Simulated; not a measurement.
# MnCo3Ge4 at 3 levels of theory: results, times and hardware

The system is a crystal of composition MnCo3Ge4. A relaxation of cell and atoms at the r²SCAN level (8 atoms, 8×8×8 k mesh) took 14 min, on 4 threads of an Intel Xeon Platinum 8488C (Sapphire Rapids).

Starting cell: 8 atoms, space group R3, edges of 4.616 Å, angles of 90°, 12.29 Å³ per atom. Relaxations of cell and atoms, computed with an electronic-structure code. Settings: an 8×8×8 k mesh. Each one ran with 4 threads of an Intel Xeon Platinum 8488C (Sapphire Rapids).
- PBE (plane waves to 420 eV with PAW; no spin polarisation): 1.8 min; relaxed volume 12.62 Å³/atom, no gap
- PBEsol (plane waves to 420 eV with PAW; spin-polarised; also populations and fields on a grid): 5.1 min; relaxed volume 12.14 Å³/atom, no gap, net moment 2.03 μB
- r²SCAN (plane waves to 500 eV with PAW; spin-polarised; also populations): 14 min; relaxed volume 12.63 Å³/atom, no gap, net moment 4.03 μB

No ratio to PBE is drawn for r²SCAN, since the runs differ in settings.

The r²SCAN run was launched with `dft run input.yaml --threads 4 --pin off --max-ram 10240MiB --backend cpu --events-out ev --progress --plain --runs-dir out`.

Times are wall-clock times, each measured once on a shared host, where other jobs can slow it. The program was a development build of December 2026, and later builds may differ in speed. With spin, its times can include a search for a lower state. Some runs may not have reached the lowest state. The results hold for the settings shown, and need not be converged.
